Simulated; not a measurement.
# How long does G₀W₀@PBEsol take for HfO2?

The system is a crystal of composition HfO2. A run at the G₀W₀@PBEsol level (12 atoms, 2×2×2 k mesh) finished in 5.6 s, on one NVIDIA H100 GPU and 2 threads of an AMD EPYC 7R13 (Zen 3).

Cell: 12 atoms, space group P2_12_12, edges of 5.080, 5.165 and 4.891 Å, angles of 90°, 10.69 Å³ per atom. Single points, run with an electronic-structure code. Settings: no spin polarisation.

| Method | Basis | k mesh | Gap (eV) | Pressure (GPa) | Largest force (eV/Å) | Wall time | Hardware | Notes |
| --- | --- | --- | --- | --- | --- | --- | --- | --- |
| PBE | PAW, 420 eV | 2×2×2 | 3.85 | 10.1 | 0.202 | 2.0 s | 4 threads, Arm Neoverse V1 | also forces and stress |
| r²SCAN | PAW, 500 eV | 6×6×6 | 4.38 | 4.0 | 0.096 | 7.7 s | 1 × NVIDIA H100 + 2 threads, AMD EPYC 7R13 (Zen 3) | also forces, stress and bands on a path |
| HSE06 | PAW, 420 eV | 4×4×4 | 5.54 | 3.8 | 0.109 | 90 s | 1 × NVIDIA H100 + 2 threads, AMD EPYC 7R13 (Zen 3) | also forces, stress and bands on a path |
| PBE0 | PAW, 420 eV | 4×4×4 | 6.31 | 4.0 | 0.115 | 1.7 min | 1 × NVIDIA H100 + 2 threads, AMD EPYC 7R13 (Zen 3) | also forces, stress and bands on a path |
| G₀W₀@PBEsol | PAW, 420 eV | 2×2×2 | 5.40 | – | – | 5.6 s | 1 × NVIDIA H100 + 2 threads, AMD EPYC 7R13 (Zen 3) | 248 empty bands; screening to 90 eV; contour deformation |

No ratio to PBE is drawn for the higher levels, since the runs differ in hardware and settings. The 5.40 eV of G₀W₀@PBEsol is a quasiparticle gap; its starting point has 3.75 eV.

The starting cell is the same as above. Relaxations of cell and atoms, run with an electronic-structure code. Settings: a 5×5×6 k mesh; no spin polarisation. Each run used 4 threads of an Arm Neoverse V2.

| Method | Basis | Relaxed volume (Å³/atom) | Gap (eV) | Wall time | Notes |
| --- | --- | --- | --- | --- | --- |
| PBE-D3(BJ) | PAW, 420 eV | 10.94 | 3.80 | 2.3 min | also fields on a grid |
| r²SCAN-D3(BJ) | PAW, 500 eV | 10.77 | 4.69 | 7.8 min |  |

No cost ratio is given, since the runs differ in settings.

The r²SCAN-D3(BJ) run was launched with `dft run input.yaml --threads 4 --pin off --max-ram 11264MiB --backend cpu --events-out ev --progress --plain --runs-dir out`.

Each time is the wall time of a single run on a shared host, where other jobs can slow it. Other jobs may have used the GPU too. The program was a development build of December 2026, and later builds may differ in speed. Gaps are read on the k mesh, which can miss the band edges. Results belong to these settings; their convergence is not shown here.
